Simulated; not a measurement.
# What PBEsol and HSE06 cost for Si24AsO47

The system is a supercell of composition Si24AsO47 with a charge of −1 per cell. A relaxation of the atoms at the HSE06 level (72 atoms, 1×1×1 shifted k mesh) needed 28 s, on one NVIDIA GB200 GPU and 8 threads of an Arm Neoverse V2. Every run below took under a minute.

Starting cell: 72 atoms, edges of 9.902, 9.902 and 10.886 Å, angles of 90°, 90° and 120°, 12.84 Å³ per atom. Relaxation of the atoms, computed with an electronic-structure code. Further output: populations and analysis of states. Settings: plane waves to 420 eV with PAW; a 1×1×1 shifted k mesh; no spin polarisation; symmetry off. HSE06 took 28 s on one NVIDIA GB200 GPU and 8 threads of an Arm Neoverse V2. Result: gap 4.28 eV.

Starting cell: 72 atoms, edges of 9.902, 9.902 and 10.886 Å, angles of 90°, 90° and 120°, 12.84 Å³ per atom. Its atoms' positions may differ from those above. Relaxation of the atoms, run with an electronic-structure code. Further output: populations. Settings: plane waves to 420 eV with PAW; a 1×1×1 shifted k mesh; no spin polarisation; symmetry off. PBEsol took 6.1 s on one NVIDIA GB200 GPU and 8 threads of an Arm Neoverse V2. Result: gap 3.06 eV.

The HSE06 run was launched with `dft run in.yaml --threads 8 --pin off --max-ram 118750MiB --runs-dir r --events-out ev --progress --plain --backend cuda --devices 0, --max-vram 170GiB`.

Each time is the wall time of a single run on a host shared with other jobs, which makes it rough. Other jobs may have used the GPU too. The times of the program are those of a development build of December 2026. Gaps lie between the cell's highest filled and lowest empty level on the k mesh. The 1×1×1 mesh is coarse, and a denser one would cost more. The results hold for the settings shown, and need not be converged.
